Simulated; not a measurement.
# CrGa47O72: results and run times by method

The system is a supercell of composition CrGa47O72 with a charge of −1 per cell. A run at the HSE06 level (120 atoms, 1×1×1 shifted k mesh) took 1.8 min, on one NVIDIA GB200 GPU and 8 threads of an Arm Neoverse V2.

Cell: 120 atoms, edges of 12.277, 9.142 and 11.621 Å, angles of 90°, 103.7° and 90°, 10.56 Å³ per atom. Single point with forces, populations and analysis of states, computed with an electronic-structure code. Settings: plane waves to 420 eV with PAW; a 1×1×1 shifted k mesh; no spin polarisation; symmetry off. HSE06 took 1.8 min on one NVIDIA GB200 GPU and 8 threads of an Arm Neoverse V2. Result: gap 0.31 eV, largest force 1.671 eV/Å.

The forces show that the atoms are well away from equilibrium.

Starting cell: 120 atoms, edges of 12.277, 9.142 and 11.621 Å, angles of 90°, 103.7° and 90°, 10.56 Å³ per atom. Its atoms' positions may differ from those above. Relaxation of the atoms, computed with an electronic-structure code. Further output: populations. Settings: plane waves to 420 eV with PAW; a 1×1×1 shifted k mesh; spin-polarised; symmetry off. PBEsol took 7.2 s on one NVIDIA GB200 GPU and 8 threads of an Arm Neoverse V2. Result: no gap, net moment 3.20 μB.

The HSE06 run was launched with `dft run in.yaml --threads 8 --pin off --max-ram 118750MiB --runs-dir r --events-out ev --progress --plain --backend cuda --devices 0, --max-vram 170GiB`.

Times are wall-clock times, each measured once on a host shared with other jobs, which makes it rough. Other jobs may have used the GPU too. The program was a development build of December 2026, and later builds may differ in speed. With spin, its times can include a search for a lower state. Gaps lie between the cell's highest filled and lowest empty level on the k mesh. The 1×1×1 mesh is coarse, and a denser one would cost more. Results belong to these settings; their convergence is not shown here.
